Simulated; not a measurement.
How long does r²SCAN take for C3H11AlGeO?

C3H11AlGeO has 17 atoms, and is taken here as neutral and with spin multiplicity 1. A run at the r²SCAN-D4/def2-SVP level (161 basis functions) finished in 3.9 s, on 2 threads of an Arm Neoverse V2. Every run below took under ten seconds.

Neighbour distances include: Ge–C 1.96 Å, Al–O 1.83 Å, Al–C 1.99 Å, C–O 1.40 to 1.49 Å. Single points, run with an electronic-structure code. Each run used 2 threads of an Arm Neoverse V2.

Method     Basis                     Energy (hartree)  HOMO–LUMO gap (eV)  Wall time  Notes
r²SCAN-D4  def2-SVP (161 functions)  −2514.92630       6.25                3.9 s      no search from other starts
HF         STO-3G (58 functions)     −2483.26949       –                   0.34 s

No cost ratio is given, since the runs differ in settings.

The r²SCAN-D4/def2-SVP run was launched with:
    dft run input.yaml --threads 2 --pin off --max-ram 5220MiB --events-out events.jsonl --progress --plain --runs-dir runs

Times are wall-clock times, each measured once on a host shared with other jobs, which makes it rough. The program was a development build of December 2026, and later builds may differ in speed. Unless noted, its times include a search for a lower state from other starts. Results belong to these settings; their convergence is not shown here.
